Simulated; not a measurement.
The cost of calculations on MgZr7O16

The system is a supercell of composition MgZr7O16. A run at the PBE0 level (24 atoms, 1×1×1 shifted k mesh) took 45 s, on 8 threads of an Intel Xeon Platinum 8488C (Sapphire Rapids), building on an earlier run. Every run below took under a minute.

Cell: 24 atoms, edges of 7.358 Å, angles of 121°, 121° and 88.2°, 11.55 Å³ per atom. Single points with forces, computed with an electronic-structure code. Settings: plane waves to 420 eV with PAW (an earlier set); a 1×1×1 shifted k mesh; spin-polarised; total moment held. Each one ran with 8 threads of an Intel Xeon Platinum 8488C (Sapphire Rapids).

Method  Gap (eV)  Largest force (eV/Å)  Net moment (μB)  Wall time  Notes
PBE     0.06      0.739                 2.00             2.1 s
PBE0    1.52      0.755                 2.00             45 s       started from an earlier run

No cost ratio is given, since the runs differ in settings. The gap is 1.46 eV wider with PBE0 than with PBE. At one k point in this cell, the results of PBE0 may be off. The forces show that the atoms are well away from equilibrium.

The PBE0 run was launched with:
    dft run input.yaml --threads 8 --pin off --max-ram 18841MiB --backend cpu --events-out ev --progress --plain --runs-dir out

Each time is the wall time of a single run on a host shared with other jobs, which makes it rough. The times of the program are those of a development build of December 2026. With spin, its times can include a search for a lower state. Gaps lie between the cell's highest filled and lowest empty level on the k mesh. The 1×1×1 mesh is coarse, and a denser one would cost more. The results hold for the settings shown, and need not be converged.
